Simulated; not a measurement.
# How long does r²SCAN take for Ba3CdSe4?

The system is a crystal of composition Ba3CdSe4. A run at the r²SCAN level (8 atoms, 4×4×4 k mesh) needed 13 s, on 2 threads of an Arm Neoverse V1. Every run below took under a minute.

Cell: 8 atoms, space group Pm-3m, edges of 6.478 Å, angles of 90°, 33.99 Å³ per atom. Single points with forces and stress, run with an electronic-structure code. Settings: a 4×4×4 k mesh; no spin polarisation. Each one ran with 2 threads of an Arm Neoverse V1.

| Method | Basis | Gap (eV) | Pressure (GPa) | Wall time | Notes |
| --- | --- | --- | --- | --- | --- |
| PBE | PAW, 420 eV | none | 0.4 | 8.9 s | also bands on a path |
| r²SCAN | PAW, 500 eV | none | 0.0 | 13 s |  |

No ratio is drawn from the two times, since the runs differ in settings.

The r²SCAN run was launched with `dft run input.yaml --threads 2 --pin off --max-ram 3686MiB --backend cpu --events-out ev --progress --plain --runs-dir out`.

Times are wall-clock times, each measured once on a shared host, where other jobs can slow it. The program was a development build of December 2026, and later builds may differ in speed. Results belong to these settings; their convergence is not shown here.
